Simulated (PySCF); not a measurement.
# C7H5F3 at 2 levels of theory: results, times and hardware

C7H5F3 (SMILES FC1=CC2C(C(F)F)=CC12) has 15 atoms, and is taken here as neutral and with spin multiplicity 1. A TDDFT calculation at the PBE0/def2-SVPD level (249 basis functions) finished in 35 s in PySCF, on 1 thread of an Intel Xeon 6975P-C (Granite Rapids). Every run below took under a minute.

Neighbour distances: C–F 1.33 to 1.36 Å, C–C 1.33 to 1.56 Å, C–H 1.07 to 1.10 Å. TDDFT calculations with polarisability, computed with PySCF 2.14.0 (with in-house routines). Settings: density fitting. Each one ran with 1 thread of an Intel Xeon 6975P-C (Granite Rapids).
- OLYP (pcseg-1, 165 functions; 1 singlet and 5 triplets; continuum solvent, tetrahydrofuran): 14 s; lowest singlet excitation 4.55 eV, HOMO–LUMO gap 4.33 eV
- PBE0 (def2-SVPD, 249 functions; 6 singlets and 2 triplets): 35 s; lowest singlet excitation 5.13 eV, HOMO–LUMO gap 6.36 eV

No ratio is drawn from the two times, since the runs differ in settings.

Each time is the wall time of a single run on a host shared with other jobs, which makes it rough. The results hold for the settings shown, and need not be converged.
